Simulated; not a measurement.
The cost of calculations on ScCo2

The system is a crystal of composition ScCo2. A relaxation of cell and atoms at the r²SCAN level (6 atoms, 10×10×10 k mesh) took 5.0 min, on 1 thread of an Arm Neoverse V1. Every run below took under ten minutes.

Starting cell: 6 atoms, space group Fd-3m, edges of 4.875 Å, angles of 60°, 13.66 Å³ per atom. Relaxations of cell and atoms, computed with an electronic-structure code. Further output: populations. Settings: a 10×10×10 k mesh; spin-polarised. Each run used 1 thread of an Arm Neoverse V1.

Method      Basis        Relaxed volume (Å³/atom)  Gap (eV)  Net moment (μB)  Wall time
LDA         PAW, 420 eV  12.35                     none      0.00             5.8 min
PBE-D3(BJ)  PAW, 420 eV  13.13                     none      3.20             3.1 min
r²SCAN      PAW, 500 eV  13.64                     none      4.18             5.0 min

No ratio to PBE-D3(BJ) is drawn for r²SCAN, since the runs differ in settings.

The r²SCAN run was launched with:
    dft run input.yaml --threads 1 --pin off --max-ram 2560MiB --backend cpu --events-out ev --progress --plain --runs-dir out

Times are wall-clock times, each measured once on a host shared with other jobs, which makes it rough. The program was a development build of December 2026, and later builds may differ in speed. With spin, its times can include a search for a lower state. Some runs may not have reached the lowest state. Results belong to these settings; their convergence is not shown here.
